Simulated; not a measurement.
# How long does r²SCAN take for Pt2B?

The system is a crystal of composition Pt2B. A run at the r²SCAN level (3 atoms, 18×18×8 k mesh) needed 99 s, on 1 thread of an Arm Neoverse V2.

Cell: 3 atoms, space group P-6m2, edges of 2.916, 2.916 and 5.454 Å, angles of 90°, 90° and 120°, 13.39 Å³ per atom. Single points with forces and stress, run with an electronic-structure code. Settings: no spin polarisation.

| Method | Basis | k mesh | Gap (eV) | Pressure (GPa) | Largest force (eV/Å) | Wall time | Hardware | Notes |
| --- | --- | --- | --- | --- | --- | --- | --- | --- |
| PBE | PAW, 420 eV | 6×6×4 | none | 0.2 | 0.074 | 1.7 s | 1 thread, Arm Neoverse V2 |  |
| PBEsol | PAW, 420 eV | 18×18×8 | none | −7.9 | 0.073 | 32 s | 1 thread, Intel Xeon 6975P-C (Granite Rapids) | also bands on a path, DOS, Bader charges, populations and fields on a grid |
| r²SCAN | PAW, 500 eV | 18×18×8 | none | −4.1 | 0.131 | 99 s | 1 thread, Arm Neoverse V2 | also bands on a path, DOS, Bader charges, populations and fields on a grid |

No ratio to PBE is drawn for r²SCAN, since the runs differ in settings.

The r²SCAN run was launched with `dft run input.yaml --threads 1 --pin off --max-ram 3072MiB --backend cpu --events-out ev --progress --plain --runs-dir out`.

Times are wall-clock times, each measured once on a shared host, where other jobs can slow it. The times of the program are those of a development build of December 2026. The results hold for the settings shown, and need not be converged.
